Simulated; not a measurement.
# How long does r²SCAN take for LiLuAu2?

The system is a crystal of composition LiLuAu2. A relaxation of cell and atoms at the r²SCAN level (4 atoms, 12×12×12 k mesh) needed 2.7 min, on 1 thread of an Arm Neoverse V2. Every run below took under five minutes.

Starting cell: 4 atoms, space group Fm-3m, edges of 4.801 Å, angles of 60°, 19.57 Å³ per atom. Relaxations of cell and atoms, computed with an electronic-structure code. Settings: a 12×12×12 k mesh; no spin polarisation.
- PBE (plane waves to 420 eV with PAW): 69 s on 1 thread of an Arm Neoverse V1; relaxed volume 19.44 Å³/atom, no gap
- r²SCAN (plane waves to 500 eV with PAW): 2.7 min on 1 thread of an Arm Neoverse V2; relaxed volume 18.89 Å³/atom, no gap

No ratio is drawn from the two times, since the runs differ in hardware and settings.

The r²SCAN run was launched with `dft run input.yaml --threads 1 --pin off --max-ram 2560MiB --backend cpu --events-out ev --progress --plain --runs-dir out`.

Times are wall-clock times, each measured once on a shared host, where other jobs can slow it. The times of the program are those of a development build of December 2026. The results hold for the settings shown, and need not be converged.
